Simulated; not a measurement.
# GaBSiNH6F at 12 levels of theory: results, times and hardware

GaBSiNH6F (SMILES [NH2][Ga]([SiH3])[BH]F) has 11 atoms, and is taken here as neutral and with spin multiplicity 1. A run at the CCSD(T)/def2-TZVPP level (267 basis functions) took 5.2 min, on 4 threads of an Arm Neoverse V2. Every run below took under ten minutes.

Neighbour distances include: Ga–Si 2.41 Å, Ga–N 1.82 Å, Ga–B 2.12 Å, B–F 1.33 Å. Single points, run with an electronic-structure code. Each run used 4 threads of an Arm Neoverse V2.

| Method | Basis | Energy (hartree) | Correlation energy (hartree) | HOMO–LUMO gap (eV) | Dipole (D) | Wall time | Notes |
| --- | --- | --- | --- | --- | --- | --- | --- |
| LDA | def2-TZVPP (267 functions) | −2391.94320 | – | 3.14 | – | 1.4 s |  |
| BLYP-D4 | def2-TZVPP (267 functions) | −2397.57895 | – | 3.32 | – | 2.8 s |  |
| B97M-V | def2-TZVPP (267 functions) | −2397.05820 | – | 3.79 | – | 13 s |  |
| r²SCAN-D4 | def2-TZVPP (267 functions) | −2397.41160 | – | 3.82 | 1.47 | 6.0 s | also forces |
| HF | def2-mTZVPP (160 functions) | −2394.37494 | – | – | 1.33 | 2.0 s | also forces |
| HSE06-D4 | def2-TZVPP (267 functions) | −2396.95390 | – | 4.58 | – | 4.6 s |  |
| LC-ωPBE | def2-TZVPP (267 functions) | −2397.08797 | – | 10.17 | – | 3.4 s |  |
| PBE0-D4 | def2-TZVPP (267 functions) | −2396.97060 | – | 5.36 | – | 4.2 s |  |
| PBE-QIDH | def2-TZVPP (267 functions) | −2396.51755 | – | – | – | 8.5 s | 17 frozen orbitals |
| MP2 | def2-QZVPP (510 functions) | −2395.66589 | −1.21906 | – | – | 31 s | 17 frozen orbitals |
| RPA@PBE | def2-TZVPP (267 functions) | −2395.81054 | −1.50306 | – | – | 9.0 s | 17 frozen orbitals |
| CCSD(T) | def2-TZVPP (267 functions) | −2395.37813 | −0.98881 | – | – | 5.2 min | 17 frozen orbitals |

On like hardware and at like settings, PBE-QIDH/def2-TZVPP took about 5.9 times as long as LDA/def2-TZVPP, RPA@PBE/def2-TZVPP about 6.2 times and CCSD(T)/def2-TZVPP about 220 times. No ratio to LDA/def2-TZVPP is drawn for r²SCAN-D4/def2-TZVPP or MP2/def2-QZVPP, since the runs differ in settings.

The CCSD(T)/def2-TZVPP run was launched with `dft run in.yaml --threads 4 --pin off --events-out ev --progress --plain --max-ram 10444MiB`.

Each time is the wall time of a single run on a shared host, where other jobs can slow it. The program was a development build of December 2026, and later builds may differ in speed. Unless noted, its times include a search for a lower state from other starts. Results belong to these settings; their convergence is not shown here.
